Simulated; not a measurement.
How long does r²SCAN take for C2H2AlP?

C2H2AlP (SMILES [C]1C=[P][AlH]1) has 6 atoms, and is taken here as neutral and with spin multiplicity 1. A run at the r²SCAN-D4/def2-SVP level (74 basis functions) finished in 2.4 s, on 1 thread of an Arm Neoverse V1.

Neighbour distances include: Al–P 2.26 Å, C–P 1.86 Å, Al–C 1.98 Å, C–C 1.29 Å. Single points, computed with an electronic-structure code. Hardware for each run: 1 thread of an Arm Neoverse V1.

Method     Basis                    Energy (hartree)  Wall time  Notes
r²SCAN-D4  def2-SVP (74 functions)  −660.71362        2.4 s      no search from other starts
HF         STO-3G (30 functions)    −651.70065        0.20 s

No cost ratio is given, since the runs differ in settings.

The r²SCAN-D4/def2-SVP run was launched with:
    dft run input.yaml --threads 1 --pin off --max-ram 2610MiB --events-out events.jsonl --progress --plain --runs-dir runs

Times are wall-clock times, each measured once on a shared host, where other jobs can slow it. The program was a development build of December 2026, and later builds may differ in speed. Unless noted, its times include a search for a lower state from other starts. The results hold for the settings shown, and need not be converged.
